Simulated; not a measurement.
What PBEsol and HSE06 cost for TiSe

The system is a crystal of composition TiSe. A relaxation of cell and atoms at the HSE06 level (4 atoms, 4×4×4 k mesh) needed 62 s, on one NVIDIA H100 GPU and 2 threads of an AMD EPYC 7R13 (Zen 3). Every run below took under five minutes.

Starting cell: 4 atoms, space group P4/nmm, edges of 4.178, 4.178 and 5.984 Å, angles of 90°, 26.12 Å³ per atom. Relaxations of cell and atoms, computed with an electronic-structure code. Settings: no spin polarisation.

Method  Basis        k mesh  Relaxed volume (Å³/atom)  Gap (eV)  Wall time  Hardware
PBEsol  PAW, 420 eV  7×7×5   22.65                     none      45 s       2 threads, AMD EPYC 7R43 (Zen 3)
r²SCAN  PAW, 500 eV  7×7×5   24.54                     none      41 s       2 threads, Arm Neoverse V2
HSE06   PAW, 420 eV  4×4×4   25.64                     none      62 s       1 × NVIDIA H100 + 2 threads, AMD EPYC 7R13 (Zen 3)
PBE0    PAW, 420 eV  4×4×4   25.31                     none      92 s       1 × NVIDIA H100 + 2 threads, AMD EPYC 7R13 (Zen 3)

No ratio to PBEsol is drawn for r²SCAN, HSE06 or PBE0, since the runs differ in hardware and settings.

The r²SCAN run was launched with:
    dft run input.yaml --threads 2 --pin off --max-ram 5632MiB --backend cpu --events-out ev --progress --plain --runs-dir out

Times are wall-clock times, each measured once on a host shared with other jobs, which makes it rough. Other jobs may have used the GPU too. The program was a development build of December 2026, and later builds may differ in speed. The results hold for the settings shown, and need not be converged.
